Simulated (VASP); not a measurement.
# How long does r²SCAN take for NbTl2?

The system is a periodic cell of composition NbTl2. A run at the r²SCAN level (3 atoms, 2×2×2 shifted k mesh) took 1.7 min in VASP, with 1 MPI rank on an AMD EPYC (Zen 3). Every run below took under five minutes.

Cell: 3 atoms, space group P1, edges of 5.164, 5.184 and 5.421 Å, angles of 58.2°, 60.1° and 61.7°, 34.14 Å³ per atom. Single points with forces and stress, run with VASP 6.6.1. Settings: a 2×2×2 shifted k mesh; no spin polarisation.

| Method | Basis | Gap (eV) | Pressure (GPa) | Largest force (eV/Å) | Wall time | Hardware |
| --- | --- | --- | --- | --- | --- | --- |
| PBE | PAW (Nb_sv, Tl_d), 500 eV | none | −7.7 | 0.169 | 18 s | 1 MPI rank, AMD EPYC 7R43 (Zen 3) |
| r²SCAN | PAW (Nb_sv, Tl_d), 550 eV | none | −9.0 | 0.159 | 1.7 min | 1 MPI rank, AMD EPYC (Zen 3) |

No cost ratio is given, since the runs differ in hardware and settings. The time of r²SCAN includes a first step with PBE, which took 22 s.

Each step of the r²SCAN run was launched with `mpirun -np 1 vasp_std > vasp.out`.

Each time is the wall time of a single run on a shared host, where other jobs can slow it. The 2×2×2 mesh is coarse, and a denser one would cost more. The results hold for the settings shown, and need not be converged.
